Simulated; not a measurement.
# Ga4O5: results and run times by method

Ga4O5 has 9 atoms, and is taken here as neutral and with spin multiplicity 1. A run at the MP2/def2-SVP level (198 basis functions) took 7.0 s, on 4 threads of an Arm Neoverse V2, building on an earlier run.

Neighbour distances: Ga–Ga 2.59 to 2.70 Å, Ga–O 1.66 to 2.03 Å. Single points, computed with an electronic-structure code. Settings: no search from other starts; started from an earlier run. Each one ran with 4 threads of an Arm Neoverse V2.

| Method | Basis | Energy (hartree) | Correlation energy (hartree) | HOMO–LUMO gap (eV) | Dipole (D) | Wall time | Notes |
| --- | --- | --- | --- | --- | --- | --- | --- |
| PBE-D4 | def2-TZVP (347 functions) | −8074.37906 | – | 1.22 | 8.73 | 8.5 s | also forces |
| r²SCAN-D4 | def2-TZVP (347 functions) | −8075.68971 | – | 1.60 | – | 16 s |  |
| PBE0-D4 | def2-TZVP (347 functions) | −8074.49128 | – | 3.33 | – | 20 s |  |
| B2PLYP | def2-TZVP (347 functions) | −8074.23182 | – | – | – | 27 s | 41 frozen orbitals |
| MP2 | def2-SVP (198 functions) | −8067.92199 | −1.75925 | – | – | 7.0 s | 41 frozen orbitals |

No ratio to PBE-D4/def2-TZVP is drawn for the higher levels, since the runs differ in settings.

The MP2/def2-SVP run was launched with `dft run in.yaml --threads 4 --pin off --events-out ev --progress --plain --max-ram 4787MiB`.

Times are wall-clock times, each measured once on a shared host, where other jobs can slow it. The times of the program are those of a development build of December 2026. Results belong to these settings; their convergence is not shown here.
